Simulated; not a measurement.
# What HF and r²SCAN cost for MgSiSeO

MgSiSeO has 4 atoms, and is taken here as neutral and with spin multiplicity 3, which need not be its ground state. A run at the r²SCAN-D4/def2-SVP level (82 basis functions) needed 6.6 s, on 2 threads of an Arm Neoverse V1. Every run below took under ten seconds.

Neighbour distances: Mg–Se 2.62 Å, Mg–Si 2.55 Å, Si–O 1.52 Å, Mg–O 2.27 Å. Single points, computed with an electronic-structure code. Settings: unrestricted. Hardware for each run: 2 threads of an Arm Neoverse V1.
- r²SCAN-D4 (def2-SVP, 82 functions; no search from other starts): 6.6 s; energy −2965.73799 hartree
- HF (STO-3G, 41 functions): 3.0 s; energy −2930.04533 hartree

No ratio is drawn from the two times, since the runs differ in settings. ⟨S²⟩ of the unrestricted determinant reaches 2.16, against 2.00 for a pure spin state.

The r²SCAN-D4/def2-SVP run was launched with `dft run input.yaml --threads 2 --pin off --max-ram 4350MiB --events-out events.jsonl --progress --plain --runs-dir runs`.

Each time is the wall time of a single run on a shared host, where other jobs can slow it. The times of the program are those of a development build of December 2026. Unless noted, its times include a search for a lower state from other starts. Results belong to these settings; their convergence is not shown here.
